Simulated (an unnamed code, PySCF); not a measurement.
# What PBE and CCSD(T) cost for Ge2SiH8

Ge2SiH8 has 11 atoms, and is taken here as neutral and with spin multiplicity 1. A run at the CCSD(T)/def2-TZVP level (181 basis functions) finished in 64 s in the unnamed code, on 4 threads of an Arm Neoverse V1, building on an earlier run.

Neighbour distances: Ge–Ge 2.44 Å, Ge–Si 2.39 Å, Ge–H 1.55 to 1.56 Å, Si–H 1.51 Å. Single points, computed with the unnamed code. Settings: def2-TZVP (181 functions); no search from other starts; started from an earlier run. Each run used 4 threads of an Arm Neoverse V1.

| Method | Energy (hartree) | Correlation energy (hartree) | HOMO–LUMO gap (eV) | Dipole (D) | Wall time | Notes |
| --- | --- | --- | --- | --- | --- | --- |
| BLYP-D4 | −4448.41601 | – | 5.77 | – | 3.3 s |  |
| PBE-D4 | −4447.52038 | – | 5.85 | 0.08 | 2.5 s | also forces |
| B97M-V | −4447.46595 | – | 6.34 | – | 10 s |  |
| r²SCAN-D4 | −4448.26603 | – | 6.38 | – | 4.0 s |  |
| HF | −4444.33154 | – | 13.13 | – | 2.0 s |  |
| BHLYP-D4 | −4448.28018 | – | 9.45 | – | 3.4 s |  |
| PBE0-D4 | −4447.66744 | – | 7.69 | – | 3.0 s |  |
| ωB97M-V | −4448.02570 | – | 11.32 | – | 11 s |  |
| PBE-QIDH | −4446.91098 | – | – | – | 7.5 s | 23 frozen orbitals |
| RPA@PBE | −4445.35315 | −1.09504 | – | – | 4.0 s | 23 frozen orbitals |
| CCSD(T) | −4445.04065 | −0.70906 | – | – | 64 s | 23 frozen orbitals |

No ratio to PBE-D4 is drawn for the higher levels, since the runs differ in settings.

Another geometry was used too. Neighbour distances: Ge–Ge 2.39 Å, Ge–Si 2.35 Å, Ge–H 1.50 to 1.52 Å, Si–H 1.46 Å. TDDFT calculations with polarisability, computed with PySCF 2.14.0 (with in-house routines). Settings: density fitting. Each run used 1 thread of an Arm Neoverse V1.

| Method | Basis | Lowest singlet excitation (eV) | HOMO–LUMO gap (eV) | Notes |
| --- | --- | --- | --- | --- |
| PW91 | 6-31G (83 functions) | 6.94 | 6.30 | 1 singlet; Tamm–Dancoff |
| PBE0 | def2-SVPD (164 functions) | 7.00 | 7.84 | 6 singlets and 2 triplets |

The CCSD(T)/def2-TZVP run was launched with `dft run in.yaml --threads 4 --pin off --events-out ev --progress --plain --max-ram 3916MiB`.

Each time is the wall time of a single run on a shared host, where other jobs can slow it. The unnamed code was a development build of December 2026, and later builds may differ in speed. Results belong to these settings; their convergence is not shown here.
